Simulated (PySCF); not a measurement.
# NaNH2: results and run times by method

The system is NaNH2 in a periodic box. A run at the G₀W₀@PBE0 level (4 atoms, 1×1×1 k mesh) finished in 19 s in PySCF, on 2 threads of an Intel Xeon at 2.7 GHz, building on an earlier run. Every run below took under a minute.

Cell: 4 atoms, edges of 12.000, 11.000 and 11.000 Å, angles of 90°. Single points, computed with PySCF 2.14.0. Settings: Gaussian basis cc-pvdz (all-electron); a 1×1×1 k mesh; no spin polarisation; integrals read from an earlier run. Each one ran with 2 threads of an Intel Xeon at 2.7 GHz.
- RPA@PBE (2 frozen bands; time includes a second solve with a finite-size correction): 24 s; correlation energy −2.142 eV/atom
- G₀W₀@PBE0 (2 frozen bands): 19 s; gap 4.83 eV

No ratio is drawn from the two times, because of a start from an earlier run. The 4.83 eV of G₀W₀@PBE0 is a quasiparticle gap; its starting point has 2.59 eV.

The G₀W₀@PBE0 run was launched with `OMP_NUM_THREADS=2 python -u run.py > log`.

Each time is the wall time of a single run on a shared host, where other jobs can slow it. Gaps lie between the cell's highest filled and lowest empty level on the k mesh. Results belong to these settings; their convergence is not shown here.
